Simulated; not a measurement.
# The cost of calculations on Ga27SiAs27

The system is a supercell of composition Ga27SiAs27 with a charge of +2 per cell. A run at the HSE06 level (55 atoms, 1×1×1 shifted k mesh) needed 48 s, on one NVIDIA H100 GPU and 2 threads of an AMD EPYC 7R13 (Zen 3), building on an earlier run. Every run below took under a minute.

Cell: 55 atoms, edges of 12.017 Å, angles of 60°, 22.31 Å³ per atom. Single points with forces, run with an electronic-structure code. Settings: no spin polarisation. Hardware for each run: one NVIDIA H100 GPU and 2 threads of an AMD EPYC 7R13 (Zen 3).

| Method | Basis | k mesh | Gap (eV) | Largest force (eV/Å) | Wall time | Notes |
| --- | --- | --- | --- | --- | --- | --- |
| PBE | PAW (an earlier set), 420 eV | 2×2×2 shifted | 0.87 | 0.016 | 19 s | started from an earlier run; also populations and analysis of states |
| r²SCAN | PAW (an earlier set), 500 eV | 2×2×2 shifted | 1.16 | 0.130 | 11 s |  |
| HSE06 | PAW (an earlier set), 420 eV | 1×1×1 shifted | – | 0.215 | 48 s | started from an earlier run; also populations and analysis of states |

No ratio to PBE is drawn for r²SCAN or HSE06, since the runs differ in settings. At one k point in this cell, the results of HSE06 may be off.

Times are wall-clock times, each measured once on a shared host, where other jobs can slow it. Other jobs may have used the GPU too. The times of the program are those of a development build of December 2026. Gaps lie between the cell's highest filled and lowest empty level on the k mesh. Results belong to these settings; their convergence is not shown here.
